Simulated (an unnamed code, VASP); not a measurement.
How long does r²SCAN take for Hf2MoPt?

The system is a crystal of composition Hf2MoPt. A relaxation of cell and atoms at the r²SCAN level (4 atoms, 12×12×12 k mesh) took 2.4 min in the unnamed code, on 1 thread of an Intel Xeon Platinum 8259CL (Cascade Lake).

Starting cell: 4 atoms, space group Fm-3m, edges of 4.676 Å, angles of 60°, 18.07 Å³ per atom. Relaxation of cell and atoms, run with the unnamed code. Settings: plane waves to 500 eV with PAW; a 12×12×12 k mesh; no spin polarisation. r²SCAN took 2.4 min on 1 thread of an Intel Xeon Platinum 8259CL (Cascade Lake). Result: relaxed volume 17.80 Å³/atom, no gap.

The cell is the same as at the start above. Single point with fields on a grid, computed with VASP 6.6.1. Settings: plane waves to 500 eV with PAW (Hf_pv, Mo_sv, Pt); a 4×4×4 k mesh; no spin polarisation; PBE. Result: no gap, pressure −1.2 GPa.

The r²SCAN run was launched with:
    dft run input.yaml --threads 1 --pin off --max-ram 2560MiB --backend cpu --events-out ev --progress --plain --runs-dir out

Times are wall-clock times, each measured once on a shared host, where other jobs can slow it. The unnamed code was a development build of December 2026, and later builds may differ in speed. The results hold for the settings shown, and need not be converged.
